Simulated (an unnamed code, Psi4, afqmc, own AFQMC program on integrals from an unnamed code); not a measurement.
# The cost of calculations on HfO2

HfO2 has 3 atoms, and is taken here as neutral and with spin multiplicity 1.

Neighbour distances: Hf–O 1.82 Å. Single points, run with the unnamed code. Settings: def2-SVP (60 functions); unrestricted; core potential.

| Method | Energy (hartree) | Correlation energy (hartree) | Wall time | Hardware | Notes |
| --- | --- | --- | --- | --- | --- |
| PBE | −198.24201 | – | 5.5 s | 1 thread, AMD EPYC 7R13 (Zen 3) |  |
| r²SCAN | −198.30471 | – | 8.0 s | 1 thread, AMD EPYC 7R13 (Zen 3) |  |
| HF | −197.03227 | – | 4.3 s | 1 thread, AMD EPYC 7R13 (Zen 3) |  |
| B3LYP | −198.36637 | – | 2.1 s | 1 thread, AMD EPYC 7R13 (Zen 3) |  |
| PBE0 | −198.17309 | – | 2.0 s | 1 thread, AMD EPYC 7R13 (Zen 3) |  |
| ωB97M-V | −198.21951 | – | 9.0 s | 1 thread, AMD EPYC 7R13 (Zen 3) |  |
| B2PLYP | −198.06966 | – | 3.2 s | 1 thread, AMD EPYC 7R13 (Zen 3) | 6 frozen orbitals |
| RPA@PBE | −197.71273 | −0.74008 | 7.5 s | 1 thread, AMD EPYC 7R13 (Zen 3) | 6 frozen orbitals |
| CCSD(T) | −197.54746 | −0.52052 | 29 s | 1 thread, AMD EPYC 7R13 (Zen 3) | 6 frozen orbitals |
| CCSDT(Q) | −197.55058 | −0.52364 | 27 s | 1 × NVIDIA H100 + 2 threads, AMD EPYC 7R13 (Zen 3) | 6 frozen orbitals |

No ratio to PBE is drawn for the higher levels, because of different hardware or searches for a lower state. Some correlated runs don't start from the lowest Hartree–Fock determinant. ⟨S²⟩ of the unrestricted determinant reaches 1.29, against 0.00 for a pure spin state. CCSDT(Q) lies 3.12 millihartree below CCSD(T).

Another geometry was used too. Neighbour distances: Hf–O 1.78 Å. Single point, run with afqmc (an in-house AFQMC program). Settings: def2-TZVP (102 functions); 16 correlated electrons; integrals made beforehand. AFQMC/CISD (phaseless, with the CISD trial state; statistical error 0.30 millihartree) result: energy −197.86590 hartree.

Neighbour distances: Hf–O 1.78 Å. Single points, run with Psi4 1.11. Settings: density fitting; core potential. Each run used 2 threads of an AMD EPYC (Zen 3).

| Method | Basis | Energy (hartree) | Correlation energy (hartree) | HOMO–LUMO gap (eV) | Dipole (D) | Notes |
| --- | --- | --- | --- | --- | --- | --- |
| PBE-D4 | def2-TZVPP (118 functions) | −198.44257 | – | 1.19 | 7.26 |  |
| r²SCAN-D4 | def2-TZVPP (118 functions) | −198.51187 | – | 1.83 | 7.79 |  |
| ωB97M-V | def2-TZVPP (118 functions) | −198.43206 | – | 6.98 | 8.47 |  |
| MP2 | def2-QZVPP (195 functions) | −198.17206 | −0.90917 | – | – | 2 frozen orbitals; density fitting for correlation |

No ratio to PBE-D4/def2-TZVPP is drawn for r²SCAN-D4/def2-TZVPP, ωB97M-V/def2-TZVPP or MP2/def2-QZVPP, since the runs differ in settings.

Neighbour distances at the start: Hf–O 1.78 Å. Geometry optimisations, run with the unnamed code. Settings: core potential.

| Method | Basis | Energy (hartree) | Dipole (D) | Wall time | Hardware | Notes |
| --- | --- | --- | --- | --- | --- | --- |
| PBE-D4 | def2-SVP (60 functions) | −198.24734 | 7.24 | 18 s | 1 thread, Arm Neoverse V2 | unrestricted |
| PBE0 | def2-SVP (60 functions) | −198.18010 | 7.94 | 17 s | 1 × NVIDIA H100 + 1 thread, AMD EPYC 7R13 (Zen 3) |  |
| PBE0-D4 | def2-TZVP (102 functions) | −198.37723 | 8.10 | 3.5 s | 4 threads, Arm Neoverse V2 |  |

No ratio to PBE-D4/def2-SVP is drawn for PBE0/def2-SVP or PBE0-D4/def2-TZVP, since the runs differ in hardware and settings.

The AFQMC/CISD/def2-TZVP run was launched with `afqmc ham --method phaseless --trial cisd --walkers 4000 --populations 20 --least-time 60 --time-step 0.005 --steps-per-block 50 --equilibration-blocks 40 --max-blocks 4000 --target-error 0.00024 --factor-cut 1e-05 --seed 7919 --release-times 0.24,0.6,1.2,1.8,2.6 --release-step 0.04 --release-every 4 --taylor-order 6`.

Each time is the wall time of a single run on a host shared with other jobs, which makes it rough. Other jobs may have used the GPU too. The times of the unnamed code are those of a development build of December 2026. Unless noted, its times include a search for a lower state from other starts. The results hold for the settings shown, and need not be converged.
